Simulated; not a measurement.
# C5H7BrO at 3 levels of theory: results, times and hardware

C5H7BrO (SMILES CC1CC1C(=O)Br) has 14 atoms, and is taken here as neutral and with spin multiplicity 1. A run at the CCSD(T)/def2-SVP level (151 basis functions) finished in 50 s, on 4 threads of an Arm Neoverse V1. Every run below took under a minute.

Neighbour distances: C–Br 2.00 Å, C–O 1.19 Å, C–C 1.47 to 1.54 Å, C–H 1.09 to 1.10 Å. Single points, computed with an electronic-structure code. Hardware for each run: 4 threads of an Arm Neoverse V1.

| Method | Basis | Energy (hartree) | Correlation energy (hartree) | Wall time | Notes |
| --- | --- | --- | --- | --- | --- |
| MP2 | def2-TZVPP (332 functions) | −2842.10961 | −1.34051 | 11 s | 15 frozen orbitals |
| CCSD(T) | def2-SVP (151 functions) | −2841.33594 | −1.18465 | 50 s | 15 frozen orbitals |

No cost ratio is given, since the runs differ in settings.

Another geometry was used too. Neighbour distances: C–Br 1.99 Å, C–O 1.18 Å, C–C 1.46 to 1.53 Å, C–H 1.08 to 1.09 Å. Single point, run with an electronic-structure code. Settings: def2-SVP (151 functions); no search from other starts. r²SCAN-D4 took 2.6 s on 4 threads of an Arm Neoverse V1. Result: energy −2843.43620 hartree.

The CCSD(T)/def2-SVP run was launched with `dft run input.yaml --threads 4 --pin off --max-ram 7830MiB --events-out events.jsonl --progress --plain --runs-dir runs`.

Times are wall-clock times, each measured once on a host shared with other jobs, which makes it rough. The times of the program are those of a development build of December 2026. Unless noted, its times include a search for a lower state from other starts. Results belong to these settings; their convergence is not shown here.
